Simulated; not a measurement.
# Timings for AgCu2: PBE, PBE0 and more

AgCu2 has 3 atoms, and is taken here with a charge of −1 and with spin multiplicity 3, which need not be its ground state. A run at the PBE0-D4/def2-TZVPD level (136 basis functions) finished in 4.6 s, on 4 threads of an Arm Neoverse V2. Every run below took under ten seconds.

Neighbour distances: Ag–Cu 2.46 to 2.65 Å, Cu–Cu 2.27 Å. Single points, computed with an electronic-structure code. Settings: def2-TZVPD (136 functions); unrestricted; no search from other starts; core potential. Each one ran with 4 threads of an Arm Neoverse V2.
- PBE-D4 (started from an earlier run): 2.3 s; energy −3427.64284 hartree
- r²SCAN-D4 (started from an earlier run): 6.0 s; energy −3428.12657 hartree
- PBE0-D4: 4.6 s; energy −3427.59788 hartree

No ratio to PBE-D4 is drawn for r²SCAN-D4 or PBE0-D4, because of different settings or a start from an earlier run. The highest filled level lies above zero in at least one run, where the extra charge is then held only by the finite basis.

The PBE0-D4 run was launched with `dft run in.yaml --threads 4 --pin off --events-out ev --progress --plain --max-ram 3916MiB`.

Each time is the wall time of a single run on a host shared with other jobs, which makes it rough. The times of the program are those of a development build of December 2026. The results hold for the settings shown, and need not be converged.
